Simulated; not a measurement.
What PBE and CCSD(T) cost for CH3MgS

CH3MgS has 6 atoms, and is taken here with a charge of +1 and with spin multiplicity 1. A run at the CCSD(T)/def2-TZVPP level (147 basis functions) finished in 25 s, on 2 threads of an Arm Neoverse V1.

Neighbour distances: Mg–S 2.26 Å, Mg–C 2.17 Å, S–H 1.35 Å, C–H 1.10 Å. Single points, run with an electronic-structure code. Settings: def2-TZVPP (147 functions). Each run used 2 threads of an Arm Neoverse V1.

Method     Energy (hartree)  Correlation energy (hartree)  HOMO–LUMO gap (eV)  Wall time  Notes
PBE-D4     −637.51888        –                             –                   3.5 s
r²SCAN-D4  −637.78704        –                             –                   8.5 s
B3LYP-D4   −637.91451        –                             –                   4.1 s
PBE0-D4    −637.56683        –                             1.13                1.9 s
ωB97M-V    −637.80473        –                             –                   7.5 s
CCSD(T)    −637.04374        −0.55609                      –                   25 s       7 frozen orbitals

On like hardware and at like settings, r²SCAN-D4 took about 2.4 times as long as PBE-D4, ωB97M-V about 2.1 times and CCSD(T) about 7.1 times.

The CCSD(T) run was launched with:
    dft run in.yaml --threads 2 --pin off --events-out ev --progress --plain --max-ram 4352MiB

Each time is the wall time of a single run on a shared host, where other jobs can slow it. The program was a development build of December 2026, and later builds may differ in speed. Unless noted, its times include a search for a lower state from other starts. Results belong to these settings; their convergence is not shown here.
